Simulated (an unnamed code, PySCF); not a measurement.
# The cost of calculations on C3H4BrN3

C3H4BrN3 (SMILES Cc1[nH]nnc1Br) has 11 atoms, and is taken here as neutral and with spin multiplicity 1.

Neighbour distances include: C–Br 1.87 Å, N–N 1.27 to 1.33 Å, C–N 1.34 to 1.35 Å, C–C 1.39 to 1.48 Å. Single points, run with the unnamed code. Each one ran with 4 threads of an Arm Neoverse V2.

| Method | Basis | Energy (hartree) | Wall time | Notes |
| --- | --- | --- | --- | --- |
| r²SCAN-D4 | def2-SVP (136 functions) | −2854.41787 | 1.8 s | no search from other starts |
| HF | STO-3G (52 functions) | −2820.39359 | 0.20 s |  |

No ratio is drawn from the two times, since the runs differ in settings.

Neighbour distances include: C–Br 1.87 Å, N–N 1.27 to 1.33 Å, C–N 1.34 to 1.35 Å, C–C 1.39 to 1.48 Å. NMR calculation with field gradients, computed with PySCF 2.14.0 (with in-house routines). Settings: pcSseg-1 (163 functions); density fitting; PBE0. Result: mean C shielding 90.1 ppm, mean H shielding 27.13 ppm, HOMO–LUMO gap 6.95 eV.

The r²SCAN-D4/def2-SVP run was launched with `dft run input.yaml --threads 4 --pin off --max-ram 7830MiB --events-out events.jsonl --progress --plain --runs-dir runs`.

Each time is the wall time of a single run on a host shared with other jobs, which makes it rough. The unnamed code was a development build of December 2026, and later builds may differ in speed. Unless noted, its times include a search for a lower state from other starts. The results hold for the settings shown, and need not be converged.
